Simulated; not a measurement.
# How long does CCSD(T) take for Pb3S3?

Pb3S3 has 6 atoms, and is taken here as neutral and with spin multiplicity 5, which need not be its ground state. A run at the CCSD(T)/def2-SVP level (132 basis functions) needed 2.2 min, on 4 threads of an Arm Neoverse V1, building on an earlier run. Every run below took under five minutes.

Neighbour distances: Pb–Pb 3.26 Å, Pb–S 2.68 to 2.89 Å. Single points, computed with an electronic-structure code. Settings: unrestricted; no search from other starts; core potential; started from an earlier run. Each run used 4 threads of an Arm Neoverse V1.

| Method | Basis | Energy (hartree) | Correlation energy (hartree) | Wall time | Notes |
| --- | --- | --- | --- | --- | --- |
| PBE-D4 | def2-TZVP (261 functions) | −1772.98538 | – | 11 s |  |
| r²SCAN-D4 | def2-TZVP (261 functions) | −1773.56671 | – | 26 s |  |
| HF | def2-TZVP (261 functions) | −1768.22194 | – | 2.0 min |  |
| PBE0-D4 | def2-TZVP (261 functions) | −1772.95857 | – | 36 s |  |
| MP2 | def2-TZVP (261 functions) | −1769.91076 | −1.68881 | 30 s | 27 frozen orbitals |
| CCSD(T) | def2-SVP (132 functions) | −1768.52972 | −0.72710 | 2.2 min | 27 frozen orbitals |

No ratio to PBE-D4/def2-TZVP is drawn for the higher levels, because of different settings or a start from an earlier run.

The CCSD(T)/def2-SVP run was launched with `dft run in.yaml --threads 4 --pin off --events-out ev --progress --plain --max-ram 4787MiB`.

Each time is the wall time of a single run on a shared host, where other jobs can slow it. The times of the program are those of a development build of December 2026. Results belong to these settings; their convergence is not shown here.
